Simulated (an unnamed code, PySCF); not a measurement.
# SiNH6Br: results and run times by method

SiNH6Br (SMILES N.[SiH3]Br) has 9 atoms, and is taken here as neutral and with spin multiplicity 1. A TDDFT calculation at the CAM-B3LYP/def2-SVPD level (133 basis functions) needed 17 s in PySCF, on 1 thread of an Arm Neoverse V1.

Neighbour distances: Si–Br 2.25 Å, Si–H 1.48 to 1.49 Å, N–H 1.02 Å. No bond of normal length joins SiH3Br and NH3, which come within 2.90 Å. TDDFT calculation with polarisability, run with PySCF 2.14.0 (with in-house routines). Settings: def2-SVPD (133 functions); density fitting. CAM-B3LYP (6 singlets and 2 triplets) took 17 s on 1 thread of an Arm Neoverse V1. Result: lowest singlet excitation 6.55 eV, HOMO–LUMO gap 9.95 eV.

Neighbour distances at the start: Si–Br 2.29 Å, Si–H 1.48 to 1.49 Å, N–H 1.02 to 1.04 Å. No bond of normal length joins SiH3Br and NH3, which come within 2.75 Å. Geometry optimisation, run with the unnamed code. Settings: def2-SVP (94 functions); r²SCAN-D4. Result: energy −2921.52526 hartree, dipole 3.22 D.

The r²SCAN-D4/def2-SVP run was launched with `dft run input.yaml --threads 2 --pin off --max-ram 3072MiB --backend cpu --events-out ev --progress --plain --runs-dir out`.

Times are wall-clock times, each measured once on a host shared with other jobs, which makes it rough. The unnamed code was a development build of December 2026. Results belong to these settings; their convergence is not shown here.
